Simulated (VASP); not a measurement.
# Timings for CmPd3: PBE, HSE06 and more

The system is a crystal of composition CmPd3. A run at the HSE06 level (4 atoms, 3×3×3 k mesh) finished in 34 min in VASP, with 1 MPI rank on an AMD EPYC 7R43 (Zen 3).

Cell: 4 atoms, space group Pm-3m, edges of 4.147 Å, angles of 90°, 17.83 Å³ per atom. Single points with populations, run with VASP 6.6.1. Settings: plane waves to 520 eV with PAW (Cm, Pd); spin-polarised.
- LDA (9×9×9 mesh; also field gradients): 3.7 min with 1 MPI rank on an AMD EPYC (Zen 5); no gap, pressure −13.8 GPa, net moment 0.45 μB
- PBE (9×9×9 mesh): 4.6 min with 1 MPI rank on an Intel Xeon Platinum 8488C (Sapphire Rapids); no gap, pressure −1.6 GPa, net moment 1.11 μB
- r²SCAN (9×9×9 mesh; also field gradients): 10 min with 1 MPI rank on an AMD EPYC (Zen 5); no gap, pressure −1.9 GPa, net moment 0.82 μB
- HSE06 (3×3×3 mesh): 34 min with 1 MPI rank on an AMD EPYC 7R43 (Zen 3); no gap, pressure 0.1 GPa, net moment 7.01 μB

No ratio to PBE is drawn for r²SCAN or HSE06, since the runs differ in hardware and settings. The times of r²SCAN and HSE06 include a first step with PBE, which took 3.3 min and 65 s.

Each step of the HSE06 run was launched with `mpirun -np 1 vasp_std > vasp.out`.

Times are wall-clock times, each measured once on a host shared with other jobs, which makes it rough. The 3×3×3 mesh is coarse, and a denser one would cost more. Some runs may not have reached the lowest state. Results belong to these settings; their convergence is not shown here.
